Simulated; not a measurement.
Li5SbS at 4 levels of theory: results, times and hardware

The system is a crystal of composition Li5SbS. A run at the HSE06 level (7 atoms, 4×4×2 k mesh) took 33 s, on 4 threads of an Arm Neoverse V1. Every run below took under a minute.

Cell: 7 atoms, space group P4/mmm, edges of 4.297, 4.297 and 6.369 Å, angles of 90°, 16.80 Å³ per atom. Single points with forces, stress and bands on a path, computed with an electronic-structure code. Settings: no spin polarisation. Each one ran with 4 threads of an Arm Neoverse V1.

Method  Basis        k mesh  Gap (eV)  Pressure (GPa)  Largest force (eV/Å)  Wall time
PBE     PAW, 420 eV  6×6×4   0.63      0.1             0.011                 2.9 s
r²SCAN  PAW, 500 eV  6×6×4   1.03      0.0             0.000                 4.0 s
HSE06   PAW, 420 eV  4×4×2   1.15      −0.4            0.008                 33 s
PBE0    PAW, 420 eV  4×4×2   1.79      −0.4            0.007                 33 s

No ratio to PBE is drawn for r²SCAN, HSE06 or PBE0, since the runs differ in settings.

Starting cell: 7 atoms, space group P4/mmm, edges of 4.296, 4.296 and 6.399 Å, angles of 90°, 16.87 Å³ per atom. Relaxation of cell and atoms, computed with an electronic-structure code. Settings: plane waves to 500 eV with PAW; a 6×6×4 k mesh; no spin polarisation. r²SCAN took 11 s on 4 threads of an Arm Neoverse V1. Result: relaxed volume 16.80 Å³/atom, gap 1.03 eV.

The HSE06 run was launched with:
    dft run input.yaml --threads 4 --pin off --max-ram 5529MiB --backend cpu --events-out ev --progress --plain --runs-dir out

Each time is the wall time of a single run on a host shared with other jobs, which makes it rough. The program was a development build of December 2026, and later builds may differ in speed. Gaps are read on the k mesh, which can miss the band edges. Results belong to these settings; their convergence is not shown here.
